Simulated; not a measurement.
# What PBE and CCSD(T) cost for C2H5BSi

C2H5BSi has 9 atoms, and is taken here as neutral and with spin multiplicity 1. A run at the CCSD(T)/def2-TZVPP level (205 basis functions) took 48 s, on 2 threads of an Arm Neoverse V2. Every run below took under a minute.

Neighbour distances include: Si–C 2.16 Å, B–Si 1.82 Å, C–C 1.55 Å, B–C 1.52 to 1.72 Å. Single points, computed with an electronic-structure code. Settings: def2-TZVPP (205 functions). Hardware for each run: 2 threads of an Arm Neoverse V2.
- PBE-D4: 2.0 s; energy −393.22726 hartree
- r²SCAN-D4: 4.5 s; energy −393.42375 hartree
- B3LYP-D4: 2.6 s; energy −393.55192 hartree
- PBE0-D4: 2.6 s; energy −393.26889 hartree, HOMO–LUMO gap 5.16 eV
- ωB97M-V: 8.5 s; energy −393.44207 hartree
- CCSD(T) (8 frozen orbitals): 48 s; energy −392.82031 hartree, correlation energy −0.62554 hartree

With matching settings and hardware, r²SCAN-D4 took about 2.2 times as long as PBE-D4, ωB97M-V about 4.3 times and CCSD(T) about 24 times.

The CCSD(T) run was launched with `dft run in.yaml --threads 2 --pin off --events-out ev --progress --plain --max-ram 4352MiB`.

Times are wall-clock times, each measured once on a host shared with other jobs, which makes it rough. The program was a development build of December 2026, and later builds may differ in speed. Unless noted, its times include a search for a lower state from other starts. Results belong to these settings; their convergence is not shown here.
